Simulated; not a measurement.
# LiIrAl2: results and run times by method

The system is a crystal of composition LiIrAl2. A relaxation of cell and atoms at the r²SCAN level (4 atoms, 14×14×14 k mesh) needed 39 s, on 1 thread of an Intel Xeon at 2.6 GHz (Ice Lake).

Starting cell: 4 atoms, space group Fm-3m, edges of 4.273 Å, angles of 60°, 13.79 Å³ per atom. Relaxations of cell and atoms, run with an electronic-structure code. Settings: a 14×14×14 k mesh; no spin polarisation.

| Method | Basis | Relaxed volume (Å³/atom) | Gap (eV) | Wall time | Hardware |
| --- | --- | --- | --- | --- | --- |
| PBE | PAW, 420 eV | 13.77 | none | 16 s | 1 thread, Arm Neoverse V1 |
| r²SCAN | PAW, 500 eV | 13.52 | none | 39 s | 1 thread, Intel Xeon at 2.6 GHz (Ice Lake) |

No cost ratio is given, since the runs differ in hardware and settings.

The r²SCAN run was launched with `dft run input.yaml --threads 1 --pin off --max-ram 2560MiB --backend cpu --events-out ev --progress --plain --runs-dir out`.

Each time is the wall time of a single run on a shared host, where other jobs can slow it. The program was a development build of December 2026, and later builds may differ in speed. The results hold for the settings shown, and need not be converged.
